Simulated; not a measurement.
C2H5NOSi at 11 levels of theory: results, times and hardware

C2H5NOSi (SMILES CO[SiH2]C#N) has 10 atoms, and is taken here as neutral and with spin multiplicity 1. A run at the CCSD(T)/def2-TZVPP level (236 basis functions) needed 2.7 min, on 4 threads of an Arm Neoverse N1. Every run below took under five minutes.

Neighbour distances include: Si–O 1.62 Å, Si–C 1.86 Å, C–O 1.42 Å, C–N 1.15 Å. Single points, run with an electronic-structure code. Each one ran with 4 threads of an Arm Neoverse N1.

Method      Basis                       Energy (hartree)  Correlation energy (hartree)  HOMO–LUMO gap (eV)  Dipole (D)  Wall time  Notes
LDA         def2-TZVPP (236 functions)  −495.91287        –                             5.30                –           1.8 s
BLYP-D4     def2-TZVPP (236 functions)  −498.76030        –                             5.54                –           3.0 s
B97M-V      def2-TZVPP (236 functions)  −498.69728        –                             6.15                –           12 s
r²SCAN-D4   def2-TZVPP (236 functions)  −498.66085        –                             6.06                3.23        7.0 s      also forces
HSE06-D4    def2-TZVPP (236 functions)  −498.42286        –                             7.21                –           4.3 s
PBE0-D4     def2-TZVPP (236 functions)  −498.44052        –                             8.00                –           3.9 s
r²SCAN0-D4  def2-TZVPP (236 functions)  −498.62718        –                             8.39                –           7.0 s
PBE-QIDH    def2-TZVPP (236 functions)  −498.32319        –                             –                   –           8.0 s      9 frozen orbitals
MP2         def2-QZVPP (448 functions)  −497.97019        −0.92410                      –                   –           30 s       9 frozen orbitals
RPA@PBE     def2-TZVPP (236 functions)  −498.36594        −1.39674                      –                   –           7.5 s      9 frozen orbitals
CCSD(T)     def2-TZVPP (236 functions)  −497.95826        −0.93081                      –                   –           2.7 min    9 frozen orbitals

At the same numerical settings on the same kind of machine, PBE-QIDH/def2-TZVPP took about 4.4 times as long as LDA/def2-TZVPP, RPA@PBE/def2-TZVPP about 4.2 times and CCSD(T)/def2-TZVPP about 90 times. No ratio to LDA/def2-TZVPP is drawn for r²SCAN-D4/def2-TZVPP or MP2/def2-QZVPP, since the runs differ in settings.

The CCSD(T)/def2-TZVPP run was launched with:
    dft run in.yaml --threads 4 --pin off --events-out ev --progress --plain --max-ram 10444MiB

Times are wall-clock times, each measured once on a host shared with other jobs, which makes it rough. The program was a development build of December 2026, and later builds may differ in speed. Unless noted, its times include a search for a lower state from other starts. Results belong to these settings; their convergence is not shown here.
